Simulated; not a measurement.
What HF and r²SCAN cost for C2H3F2

C2H3F2 (SMILES F.[CH][CH]F) has 7 atoms, and is taken here as neutral and with spin multiplicity 2. A run at the r²SCAN-D4/def2-SVP level (71 basis functions) finished in 4.2 s, on 1 thread of an Intel Xeon at 2.5 GHz (Skylake/Cascade Lake).

Neighbour distances: C–F 1.35 Å, C–C 1.29 Å, F–H 0.93 Å, C–H 1.06 to 1.10 Å. No bond of normal length joins C2H2F and HF, which come within 2.42 Å. Single points, computed with an electronic-structure code. Settings: unrestricted. Each one ran with 1 thread of an Intel Xeon at 2.5 GHz (Skylake/Cascade Lake).

Method     Basis                    Energy (hartree)  Wall time  Notes
r²SCAN-D4  def2-SVP (71 functions)  −277.22046        4.2 s      no search from other starts
HF         STO-3G (23 functions)    −272.45672        0.49 s

No cost ratio is given, since the runs differ in settings. ⟨S²⟩ of the unrestricted determinant reaches 1.07, against 0.75 for a pure spin state.

The r²SCAN-D4/def2-SVP run was launched with:
    dft run input.yaml --threads 1 --pin off --max-ram 2610MiB --events-out events.jsonl --progress --plain --runs-dir runs

Times are wall-clock times, each measured once on a host shared with other jobs, which makes it rough. The times of the program are those of a development build of December 2026. Unless noted, its times include a search for a lower state from other starts. Results belong to these settings; their convergence is not shown here.
